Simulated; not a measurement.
# What r²SCAN and PBE0 cost for C3H6Si

C3H6Si (SMILES CC#C[SiH3]) has 10 atoms, and is taken here as neutral and with spin multiplicity 3, which need not be its ground state. A run at the PBE0/def2-TZVPD level (208 basis functions) finished in 99 s, on 2 threads of an Intel Xeon at 2.7 GHz.

Neighbour distances: Si–C 1.83 Å, C–C 1.23 to 1.45 Å, Si–H 1.50 Å, C–H 1.11 Å. Single point, run with an electronic-structure code. Settings: def2-TZVPD (208 functions); unrestricted. PBE0 took 99 s on 2 threads of an Intel Xeon at 2.7 GHz. Result: energy −406.96146 hartree.

Another geometry was used too. Neighbour distances: Si–C 1.84 Å, C–C 1.21 to 1.45 Å, Si–H 1.47 Å, C–H 1.09 Å. Single point, computed with an electronic-structure code. Settings: def2-SVP (90 functions); unrestricted; no search from other starts. r²SCAN-D4 took 14 s on 2 threads of an Intel Xeon at 2.7 GHz. Result: energy −406.88944 hartree.

The PBE0/def2-TZVPD run was launched with `dft run input.yaml --threads 2 --pin off --max-ram 4350MiB --events-out events.jsonl --progress --plain --runs-dir runs`.

Each time is the wall time of a single run on a host shared with other jobs, which makes it rough. The program was a development build of December 2026, and later builds may differ in speed. Unless noted, its times include a search for a lower state from other starts. Results belong to these settings; their convergence is not shown here.
